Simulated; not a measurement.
# What PBE and CCSD(T) cost for SiH5SO

SiH5SO has 8 atoms, and is taken here with a charge of +1 and with spin multiplicity 1. A run at the CCSD(T)/def2-TZVPP level (185 basis functions) needed 30 s, on 2 threads of an Intel Xeon Platinum 8375C (Ice Lake). Every run below took under a minute.

Neighbour distances include: Si–S 2.07 Å, Si–O 1.86 Å, S–H 1.35 Å, Si–H 1.47 Å. Single points, run with an electronic-structure code. Settings: def2-TZVPP (185 functions). Hardware for each run: 2 threads of an Intel Xeon Platinum 8375C (Ice Lake).
- PBE-D4: 2.2 s; energy −765.34070 hartree
- r²SCAN-D4: 3.6 s; energy −765.65339 hartree
- B3LYP-D4: 2.9 s; energy −765.79475 hartree
- PBE0-D4: 3.0 s; energy −765.40520 hartree, HOMO–LUMO gap 7.02 eV
- ωB97M-V: 8.0 s; energy −765.66916 hartree
- CCSD(T) (11 frozen orbitals): 30 s; energy −764.69847 hartree, correlation energy −0.60219 hartree

On like hardware and at like settings, r²SCAN-D4 took about 1.6 times as long as PBE-D4, ωB97M-V about 3.7 times and CCSD(T) about 14 times.

The CCSD(T) run was launched with `dft run in.yaml --threads 2 --pin off --events-out ev --progress --plain --max-ram 4352MiB`.

Times are wall-clock times, each measured once on a shared host, where other jobs can slow it. The times of the program are those of a development build of December 2026. Unless noted, its times include a search for a lower state from other starts. Results belong to these settings; their convergence is not shown here.
